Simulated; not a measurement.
# Timings for Si2H5O: PBE, CCSD(T) and more

Si2H5O has 8 atoms, and is taken here with a charge of +1 and with spin multiplicity 1. A run at the CCSD(T)/def2-TZVPP level (185 basis functions) needed 18 s, on 2 threads of an Intel Xeon at 2.3 GHz. Every run below took under a minute.

Neighbour distances: Si–Si 2.22 Å, Si–O 1.87 Å, Si–H 1.48 Å, O–H 0.97 Å. Single points, run with an electronic-structure code. Settings: def2-TZVPP (185 functions). Each one ran with 2 threads of an Intel Xeon at 2.3 GHz.

| Method | Energy (hartree) | Correlation energy (hartree) | HOMO–LUMO gap (eV) | Wall time | Notes |
| --- | --- | --- | --- | --- | --- |
| PBE-D4 | −656.56510 | – | – | 1.6 s |  |
| r²SCAN-D4 | −656.84764 | – | – | 2.6 s |  |
| B3LYP-D4 | −656.99623 | – | – | 2.3 s |  |
| PBE0-D4 | −656.61716 | – | 3.73 | 2.1 s |  |
| ωB97M-V | −656.86212 | – | – | 6.0 s |  |
| CCSD(T) | −655.91834 | −0.53595 | – | 18 s | 11 frozen orbitals |

At the same numerical settings on the same kind of machine, r²SCAN-D4 took about 1.6 times as long as PBE-D4, ωB97M-V about 3.7 times and CCSD(T) about 11 times.

The CCSD(T) run was launched with `dft run in.yaml --threads 2 --pin off --events-out ev --progress --plain --max-ram 4352MiB`.

Each time is the wall time of a single run on a shared host, where other jobs can slow it. The times of the program are those of a development build of December 2026. Unless noted, its times include a search for a lower state from other starts. Results belong to these settings; their convergence is not shown here.
